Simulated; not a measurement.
# How long does r²SCAN take for GeSiBrCl?

GeSiBrCl has 4 atoms, and is taken here as neutral and with spin multiplicity 3, which need not be its ground state. A run at the r²SCAN-D4/def2-SVP level (100 basis functions) took 3.3 s, on 1 thread of an Intel Xeon 6975P-C (Granite Rapids).

Neighbour distances: Ge–Br 2.41 Å, Ge–Cl 2.37 Å, Ge–Si 2.56 Å, Si–Cl 2.59 Å. Single points, run with an electronic-structure code. Settings: unrestricted. Hardware for each run: 1 thread of an Intel Xeon 6975P-C (Granite Rapids).

| Method | Basis | Energy (hartree) | Wall time | Notes |
| --- | --- | --- | --- | --- |
| r²SCAN-D4 | def2-SVP (100 functions) | −5399.98909 | 3.3 s | no search from other starts |
| HF | STO-3G (54 functions) | −5336.61342 | 1.7 s |  |

No cost ratio is given, since the runs differ in settings.

The r²SCAN-D4/def2-SVP run was launched with `dft run input.yaml --threads 1 --pin off --max-ram 2610MiB --events-out events.jsonl --progress --plain --runs-dir runs`.

Times are wall-clock times, each measured once on a shared host, where other jobs can slow it. The program was a development build of December 2026, and later builds may differ in speed. Unless noted, its times include a search for a lower state from other starts. Results belong to these settings; their convergence is not shown here.
